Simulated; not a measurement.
# The cost of calculations on C2HF3Ti

C2HF3Ti (SMILES C#[C][Ti]([F])([F])[F]) has 7 atoms, and is taken here as neutral and with spin multiplicity 3, which need not be its ground state. A run at the CCSD(T)/def2-SVP level (106 basis functions) finished in 57 s, on 2 threads of an Intel Xeon 6975P-C (Granite Rapids). Every run below took under five minutes.

Neighbour distances: Ti–F 1.74 to 1.75 Å, Ti–C 2.01 Å, C–C 1.32 Å, C–H 1.10 Å. Single points, run with an electronic-structure code. Settings: unrestricted. Hardware for each run: 2 threads of an Intel Xeon 6975P-C (Granite Rapids).

| Method | Basis | Energy (hartree) | Correlation energy (hartree) | Wall time | Notes |
| --- | --- | --- | --- | --- | --- |
| MP2 | def2-TZVPP (233 functions) | −1224.64282 | −1.38415 | 70 s | 10 frozen orbitals |
| CCSD(T) | def2-SVP (106 functions) | −1223.78749 | −1.12020 | 57 s | 10 frozen orbitals |

No ratio is drawn from the two times, since the runs differ in settings. ⟨S²⟩ of the unrestricted determinant reaches 2.25, against 2.00 for a pure spin state. The T1 diagnostic reaches 0.057, so coupled cluster is less dependable here than usual.

Another geometry was used too. Neighbour distances: Ti–F 1.72 Å, Ti–C 2.00 Å, C–C 1.22 Å, C–H 1.08 Å. Single point, computed with an electronic-structure code. Settings: def2-TZVPD (251 functions); unrestricted. PBE0 took 3.0 min on 2 threads of an Intel Xeon 6975P-C (Granite Rapids). Result: energy −1225.40727 hartree.

Another geometry was used too. Neighbour distances: Ti–F 1.71 to 1.72 Å, Ti–C 2.14 Å, C–C 1.26 Å, C–H 1.09 Å. Single point, run with an electronic-structure code. Settings: def2-SVP (106 functions); unrestricted; no search from other starts. r²SCAN-D4 took 2.5 s on 2 threads of an Intel Xeon 6975P-C (Granite Rapids). Result: energy −1225.24469 hartree.

The CCSD(T)/def2-SVP run was launched with `dft run input.yaml --threads 2 --pin off --max-ram 5220MiB --events-out events.jsonl --progress --plain --runs-dir runs`.

Each time is the wall time of a single run on a host shared with other jobs, which makes it rough. The times of the program are those of a development build of December 2026. Unless noted, its times include a search for a lower state from other starts. Results belong to these settings; their convergence is not shown here.
